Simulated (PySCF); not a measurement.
The cost of calculations on C9H18Ge

C9H18Ge (SMILES C=C[CH2][Ge]1([CH3])[CH2]CCC[CH2]1) has 28 atoms, and is taken here as neutral and with spin multiplicity 1. An NMR calculation at the PBE0/pcSseg-1 level (284 basis functions) needed 4.8 min in PySCF, on 1 thread of an Intel Xeon at 2.5 GHz.

Neighbour distances: Ge–C 1.95 to 1.98 Å, C–C 1.34 to 1.53 Å, C–H 1.09 to 1.11 Å. NMR calculations, run with PySCF 2.14.0 (with in-house routines). Settings: pcSseg-1 (284 functions); density fitting. Each one ran with 1 thread of an Intel Xeon at 2.5 GHz.

Method  Mean C shielding (ppm)  Mean H shielding (ppm)  HOMO–LUMO gap (eV)  Wall time  Notes
B97-2   140.3                   29.61                   6.84                4.3 min
PBE0    140.6                   29.50                   7.13                4.8 min    also field gradients

No ratio is drawn from the two times, since the runs differ in settings.

Each time is the wall time of a single run on a host shared with other jobs, which makes it rough. Results belong to these settings; their convergence is not shown here.
